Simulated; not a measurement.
# How long does r²SCAN take for LaIr3?

The system is a crystal of composition LaIr3. A relaxation of cell and atoms at the r²SCAN level (12 atoms, 9×9×9 k mesh) needed 6.4 min, on 4 threads of an Arm Neoverse V2. Every run below took under ten minutes.

Starting cell: 12 atoms, space group R-3m, edges of 9.392 Å, angles of 33.4°, 18.60 Å³ per atom. Relaxations of cell and atoms, run with an electronic-structure code. Further output: fields on a grid. Settings: a 9×9×9 k mesh; no spin polarisation.

| Method | Basis | Relaxed volume (Å³/atom) | Gap (eV) | Wall time | Hardware |
| --- | --- | --- | --- | --- | --- |
| PBE | PAW, 420 eV | 18.81 | none | 5.5 min | 4 threads, Arm Neoverse V1 |
| r²SCAN | PAW, 500 eV | 18.54 | none | 6.4 min | 4 threads, Arm Neoverse V2 |

No cost ratio is given, since the runs differ in hardware and settings.

The r²SCAN run was launched with `dft run input.yaml --threads 4 --pin off --max-ram 10240MiB --backend cpu --events-out ev --progress --plain --runs-dir out`.

Each time is the wall time of a single run on a host shared with other jobs, which makes it rough. The times of the program are those of a development build of December 2026. Results belong to these settings; their convergence is not shown here.
